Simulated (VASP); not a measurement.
# How long does r²SCAN take for Te?

The system is a crystal of composition Te. A run at the r²SCAN level (4 atoms, 4×10×6 k mesh) finished in 7.1 min in VASP, with 1 MPI rank on an Intel Xeon Platinum 8259CL (Cascade Lake). Every run below took under ten minutes.

Cell: 4 atoms, space group Pmma, edges of 9.214, 3.152 and 4.457 Å, angles of 90°, 32.36 Å³ per atom. Single points with forces and stress, computed with VASP 6.6.1. Settings: no spin polarisation.

| Method | Basis | k mesh | Gap (eV) | Pressure (GPa) | Wall time | Hardware |
| --- | --- | --- | --- | --- | --- | --- |
| PBE | PAW (Te), 500 eV | 2×4×3 | none | 0.4 | 20 s | 1 MPI rank, AMD EPYC 7R43 (Zen 3) |
| r²SCAN | PAW (Te), 520 eV | 4×10×6 | none | 0.1 | 7.1 min | 1 MPI rank, Intel Xeon Platinum 8259CL (Cascade Lake) |

No ratio is drawn from the two times, since the runs differ in hardware and settings. The time of r²SCAN includes a first step with PBE, which took 72 s.

Each step of the r²SCAN run was launched with `mpirun -np 1 vasp_std > vasp.out`.

Times are wall-clock times, each measured once on a shared host, where other jobs can slow it. The 2×4×3 mesh is coarse, and a denser one would cost more. The results hold for the settings shown, and need not be converged.
